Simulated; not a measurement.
# Timings for C5H12Be: HF and r²SCAN

C5H12Be has 18 atoms, and is taken here as neutral and with spin multiplicity 1. A run at the r²SCAN-D4/def2-SVP level (139 basis functions) took 3.6 s, on 2 threads of an Arm Neoverse V1. Every run below took under ten seconds.

Neighbour distances: C–C 1.52 to 1.54 Å, Be–C 1.70 to 2.08 Å, C–H 1.09 to 1.10 Å, Be–H 1.28 Å. Single points, run with an electronic-structure code. Hardware for each run: 2 threads of an Arm Neoverse V1.

| Method | Basis | Energy (hartree) | Wall time | Notes |
| --- | --- | --- | --- | --- |
| r²SCAN-D4 | def2-SVP (139 functions) | −212.16365 | 3.6 s | no search from other starts |
| HF | STO-3G (42 functions) | −208.43100 | 0.26 s |  |

No ratio is drawn from the two times, since the runs differ in settings.

The r²SCAN-D4/def2-SVP run was launched with `dft run input.yaml --threads 2 --pin off --max-ram 4350MiB --events-out events.jsonl --progress --plain --runs-dir runs`.

Each time is the wall time of a single run on a host shared with other jobs, which makes it rough. The times of the program are those of a development build of December 2026. Unless noted, its times include a search for a lower state from other starts. The results hold for the settings shown, and need not be converged.
